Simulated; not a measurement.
Timings for CH2BO: PBE, CCSD(T) and more

CH2BO has 5 atoms, and is taken here with a charge of +1 and with spin multiplicity 1. A run at the CCSD(T)/def2-TZVPP level (121 basis functions) took 9.5 s, on 2 threads of an Arm Neoverse V1.

Neighbour distances: B–O 1.39 Å, B–C 1.47 Å, O–H 0.98 Å. Single points, run with an electronic-structure code. Settings: def2-TZVPP (121 functions). Each run used 2 threads of an Arm Neoverse V1.

Method     Energy (hartree)  Correlation energy (hartree)  HOMO–LUMO gap (eV)  Wall time  Notes
PBE-D4     −138.69772        –                             –                   1.8 s
r²SCAN-D4  −138.78415        –                             –                   3.5 s
B3LYP-D4   −138.88071        –                             –                   1.5 s
PBE0-D4    −138.70156        –                             2.35                1.7 s
ωB97M-V    −138.82762        –                             –                   9.5 s
CCSD(T)    −138.59777        −0.48434                      –                   9.5 s      3 frozen orbitals

At the same numerical settings on the same kind of machine, r²SCAN-D4 took about 2.0 times as long as PBE-D4, ωB97M-V about 5.4 times and CCSD(T) about 5.4 times.

The CCSD(T) run was launched with:
    dft run in.yaml --threads 2 --pin off --events-out ev --progress --plain --max-ram 4352MiB

Each time is the wall time of a single run on a shared host, where other jobs can slow it. The program was a development build of December 2026, and later builds may differ in speed. Unless noted, its times include a search for a lower state from other starts. The results hold for the settings shown, and need not be converged.
